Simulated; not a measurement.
# FeI2: results and run times by method

FeI2 has 3 atoms, and is taken here with a charge of +1 and with spin multiplicity 2. A run at the RPA@HSE06/STO-3G level (72 basis functions) finished in 94 s, on 2 threads of an Intel Xeon 6975P-C (Granite Rapids). Every run below took under five minutes.

Neighbour distances: Fe–I 2.48 Å. Single points, computed with an electronic-structure code. Settings: unrestricted; no search from other starts. Each one ran with 2 threads of an Intel Xeon 6975P-C (Granite Rapids).

| Method | Basis | Energy (hartree) | Correlation energy (hartree) | Wall time | Notes |
| --- | --- | --- | --- | --- | --- |
| PBE-QIDH | def2-SVP (83 functions) | −1857.61241 | – | 54 s | 13 frozen orbitals; core potential |
| RPA@HSE06 | STO-3G (72 functions) | −14950.34483 | −0.22232 | 94 s | 41 frozen orbitals |

No cost ratio is given, since the runs differ in settings. ⟨S²⟩ of the unrestricted determinant reaches 2.67, against 0.75 for a pure spin state.

The RPA@HSE06/STO-3G run was launched with `dft run in.yaml --threads 2 --pin off --events-out ev --progress --plain --max-ram 4352MiB`.

Times are wall-clock times, each measured once on a shared host, where other jobs can slow it. The times of the program are those of a development build of December 2026. Results belong to these settings; their convergence is not shown here.
